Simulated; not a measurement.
# How long does r²SCAN take for BeTeSe4?

The system is a crystal of composition BeTeSe4. A relaxation of cell and atoms at the r²SCAN+rVV10 level (6 atoms, 4×6×4 k mesh) needed 2.5 min, on 2 threads of an Arm Neoverse V2. Every run below took under five minutes.

Starting cell: 6 atoms, space group P2/m, edges of 5.192, 3.776 and 6.533 Å, angles of 90°, 84° and 90°, 21.23 Å³ per atom. Relaxation of cell and atoms, run with an electronic-structure code. Further output: fields on a grid. Settings: plane waves to 500 eV with PAW; a 4×6×4 k mesh; no spin polarisation. r²SCAN+rVV10 took 2.5 min on 2 threads of an Arm Neoverse V2. Result: relaxed volume 21.99 Å³/atom, no gap.

Starting cell: 6 atoms, space group P2/m, edges of 6.217, 3.885 and 6.785 Å, angles of 90°, 90.2° and 90°, 27.32 Å³ per atom. Relaxation of cell and atoms, run with an electronic-structure code. Further output: fields on a grid. Settings: plane waves to 420 eV with PAW; a 4×6×4 k mesh; no spin polarisation. PBEsol took 3.2 min on 2 threads of an Arm Neoverse V2. Result: relaxed volume 21.23 Å³/atom, no gap.

The r²SCAN+rVV10 run was launched with `dft run input.yaml --threads 2 --pin off --max-ram 2211MiB --backend cpu --events-out ev --progress --plain --runs-dir out`.

Times are wall-clock times, each measured once on a shared host, where other jobs can slow it. The program was a development build of December 2026, and later builds may differ in speed. The results hold for the settings shown, and need not be converged.
